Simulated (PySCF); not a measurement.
# What RPA@PBE and G₀W₀@PBE0 cost for C2H4FN

The system is C2H4FN in a periodic box. A run at the G₀W₀@PBE0 level (8 atoms, 1×1×1 k mesh) took 21 s in PySCF, on 2 threads of an Intel Xeon at 2.7 GHz, building on an earlier run. Every run below took under a minute.

Cell: 8 atoms, edges of 12.000, 13.000 and 11.000 Å, angles of 90°. Single points, run with PySCF 2.14.0. Settings: Gaussian basis def2-svp (all-electron); a 1×1×1 k mesh; no spin polarisation; integrals read from an earlier run. Each run used 2 threads of an Intel Xeon at 2.7 GHz.

| Method | Gap (eV) | Correlation energy (eV/atom) | Wall time | Notes |
| --- | --- | --- | --- | --- |
| RPA@PBE | – | −3.251 | 25 s | 4 frozen bands; time includes a second solve with a finite-size correction |
| G₀W₀@PBE0 | 13.55 | – | 21 s | 4 frozen bands |

No cost ratio is given, because of a start from an earlier run. The 13.55 eV of G₀W₀@PBE0 is a quasiparticle gap; its starting point has 8.67 eV.

The G₀W₀@PBE0 run was launched with `OMP_NUM_THREADS=2 python -u run.py > log`.

Times are wall-clock times, each measured once on a host shared with other jobs, which makes it rough. Gaps lie between the cell's highest filled and lowest empty level on the k mesh. The results hold for the settings shown, and need not be converged.
